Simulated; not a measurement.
# The cost of calculations on C2KO

C2KO (SMILES [C]1[O]2->[K]1[C]2) has 4 atoms, and is taken here as neutral and with spin multiplicity 2. A run at the r²SCAN-D4/def2-SVP level (66 basis functions) finished in 5.4 s, on 1 thread of an Arm Neoverse V1. Every run below took under ten seconds.

Neighbour distances: K–O 2.35 Å, K–C 2.61 Å, C–O 1.22 Å. Single points, computed with an electronic-structure code. Settings: unrestricted. Each run used 1 thread of an Arm Neoverse V1.
- r²SCAN-D4 (def2-SVP, 66 functions; no search from other starts): 5.4 s; energy −750.79599 hartree
- HF (STO-3G, 28 functions): 0.99 s; energy −741.42110 hartree

No cost ratio is given, since the runs differ in settings. ⟨S²⟩ of the unrestricted determinant reaches 1.63, against 0.75 for a pure spin state.

The r²SCAN-D4/def2-SVP run was launched with `dft run input.yaml --threads 1 --pin off --max-ram 2610MiB --events-out events.jsonl --progress --plain --runs-dir runs`.

Each time is the wall time of a single run on a shared host, where other jobs can slow it. The times of the program are those of a development build of December 2026. Unless noted, its times include a search for a lower state from other starts. The results hold for the settings shown, and need not be converged.
